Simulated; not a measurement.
# How long does CCSD(T) take for C8H4N2?

C8H4N2 (SMILES C#Cc1nccnc1C#C) has 14 atoms, and is taken here as neutral and with spin multiplicity 1. A run at the CCSD(T)/def2-SVP level (160 basis functions) needed 3.0 min, on 2 threads of an Intel Xeon at 2.5 GHz (Skylake/Cascade Lake). Every run below took under five minutes.

Neighbour distances: C–N 1.33 to 1.34 Å, C–C 1.22 to 1.43 Å, C–H 1.07 to 1.10 Å. Single points, computed with an electronic-structure code. Each run used 2 threads of an Intel Xeon at 2.5 GHz (Skylake/Cascade Lake).
- MP2 (def2-TZVPP, 366 functions; 10 frozen orbitals): 69 s; energy −415.76884 hartree, correlation energy −1.60389 hartree
- CCSD(T) (def2-SVP, 160 functions; 10 frozen orbitals): 3.0 min; energy −415.12375 hartree, correlation energy −1.42154 hartree

No ratio is drawn from the two times, since the runs differ in settings.

Another geometry was used too. Neighbour distances: C–N 1.32 to 1.33 Å, C–C 1.20 to 1.42 Å, C–H 1.05 to 1.08 Å. Single point, run with an electronic-structure code. Settings: def2-SVP (160 functions); no search from other starts. r²SCAN-D4 took 8.1 s on 2 threads of an Intel Xeon at 2.5 GHz (Skylake/Cascade Lake). Result: energy −416.05280 hartree, HOMO–LUMO gap 3.57 eV.

The CCSD(T)/def2-SVP run was launched with `dft run input.yaml --threads 2 --pin off --max-ram 5220MiB --events-out events.jsonl --progress --plain --runs-dir runs`.

Each time is the wall time of a single run on a shared host, where other jobs can slow it. The times of the program are those of a development build of December 2026. Unless noted, its times include a search for a lower state from other starts. Results belong to these settings; their convergence is not shown here.
